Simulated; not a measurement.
# What PBE and CCSDT(Q) cost for WCl2

WCl2 has 3 atoms, and is taken here with a charge of +1 and with spin multiplicity 6, which need not be its ground state. A run at the CCSDT(Q)/def2-SVP level (68 basis functions) needed 32 s, on one NVIDIA H100 GPU and 2 threads of an AMD EPYC 7R13 (Zen 3). Every run below took under five minutes.

Neighbour distances: W–Cl 2.27 Å. Single points, computed with an electronic-structure code. Settings: def2-SVP (68 functions); unrestricted; core potential.

| Method | Energy (hartree) | Correlation energy (hartree) | Wall time | Hardware | Notes |
| --- | --- | --- | --- | --- | --- |
| PBE | −986.46469 | – | 25 s | 1 thread, AMD EPYC 7R13 (Zen 3) |  |
| r²SCAN | −986.78540 | – | 75 s | 1 thread, AMD EPYC 7R13 (Zen 3) |  |
| HF | −984.80008 | – | 7.0 s | 1 thread, AMD EPYC 7R13 (Zen 3) |  |
| B3LYP | −986.84321 | – | 14 s | 1 thread, AMD EPYC 7R13 (Zen 3) |  |
| PBE0 | −986.48377 | – | 5.5 s | 1 thread, AMD EPYC 7R13 (Zen 3) |  |
| ωB97M-V | −986.64356 | – | 49 s | 1 thread, AMD EPYC 7R13 (Zen 3) |  |
| B2PLYP | −986.28777 | – | 22 s | 1 thread, AMD EPYC 7R13 (Zen 3) | 14 frozen orbitals |
| RPA@PBE | −985.35910 | −0.63304 | 27 s | 1 thread, AMD EPYC 7R13 (Zen 3) | 14 frozen orbitals |
| CCSD(T) | −985.16242 | −0.36233 | 2.2 min | 1 thread, AMD EPYC 7R13 (Zen 3) | 14 frozen orbitals |
| CCSDT(Q) | −985.16942 | −0.36933 | 32 s | 1 × NVIDIA H100 + 2 threads, AMD EPYC 7R13 (Zen 3) | 14 frozen orbitals |

No ratio to PBE is drawn for the higher levels, because of different hardware or searches for a lower state. CCSDT(Q) lies 7.00 millihartree below CCSD(T). The T1 diagnostic reaches 0.094, so coupled cluster is less dependable here than usual.

The CCSDT(Q) run was launched with `dft run in.yaml --threads 2 --pin off --events-out ev --progress --plain --max-ram 24576MiB --backend cuda --devices 0, --max-vram 18GiB`.

Times are wall-clock times, each measured once on a host shared with other jobs, which makes it rough. Other jobs may have used the GPU too. The times of the program are those of a development build of December 2026. Unless noted, its times include a search for a lower state from other starts. Results belong to these settings; their convergence is not shown here.
